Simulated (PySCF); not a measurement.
# Timings for C4H13BSi2: B97-D and WP04

C4H13BSi2 (SMILES CC1B[SiH2]C([SiH3])C1) has 20 atoms, and is taken here as neutral and with spin multiplicity 1. An NMR calculation at the WP04/pcSseg-1 level (198 basis functions) finished in 26 s in PySCF, on 1 thread of an Arm Neoverse V2. Every run below took under a minute.

Neighbour distances include: Si–C 1.90 to 1.93 Å, B–Si 1.96 Å, C–C 1.53 to 1.54 Å, B–C 1.58 Å. NMR calculation, run with PySCF 2.14.0 (with in-house routines). Settings: pcSseg-1 (198 functions); density fitting; continuum solvent, acetonitrile. WP04 took 26 s on 1 thread of an Arm Neoverse V2. Result: mean C shielding 143.3 ppm, mean H shielding 29.29 ppm, HOMO–LUMO gap 4.99 eV.

Another geometry was used too. Neighbour distances include: Si–C 1.90 to 1.93 Å, B–Si 1.99 Å, C–C 1.53 to 1.57 Å, B–C 1.59 Å. Single point, computed with PySCF 2.14.0 (with in-house routines). Settings: 6-31+G* (160 functions); density fitting. B97-D took 22 s on 1 thread of an Arm Neoverse V2. Result: energy −763.83835 hartree, HOMO–LUMO gap 3.59 eV, dipole 1.47 D.

Times are wall-clock times, each measured once on a host shared with other jobs, which makes it rough. Results belong to these settings; their convergence is not shown here.
